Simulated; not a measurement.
# The cost of calculations on Cd12H30S12

Cd12H30S12 has 54 atoms, and is taken here with a charge of −1 and with spin multiplicity 2. A run at the PBE0-D4/def2-TZVP level (1104 basis functions) finished in 17 s, on one NVIDIA H100 GPU and 11 threads of an AMD EPYC 7R13 (Zen 3). Every run below took under a minute.

Neighbour distances: Cd–Cd 3.22 to 3.23 Å, Cd–S 2.43 to 3.09 Å, Cd–H 1.67 to 1.72 Å, S–H 1.35 to 1.37 Å. Single points, computed with an electronic-structure code. Settings: def2-TZVP (1104 functions); unrestricted; no search from other starts; density fitting; core potential. Each one ran with one NVIDIA H100 GPU and 11 threads of an AMD EPYC 7R13 (Zen 3).
- PBE-D4 (started from an earlier run): 10 s; energy −6807.95063 hartree
- PBE0-D4: 17 s; energy −6808.22998 hartree

No cost ratio is given, since the runs differ in settings. The highest filled level lies above zero in at least one run, where the extra charge is then held only by the finite basis.

The PBE0-D4 run was launched with `dft run in.yaml --threads 11 --pin off --events-out ev --progress --plain --max-ram 166912MiB --backend cuda --devices 0, --max-vram 75GiB`.

Times are wall-clock times, each measured once on a host shared with other jobs, which makes it rough. The times of the program are those of a development build of December 2026. The results hold for the settings shown, and need not be converged.
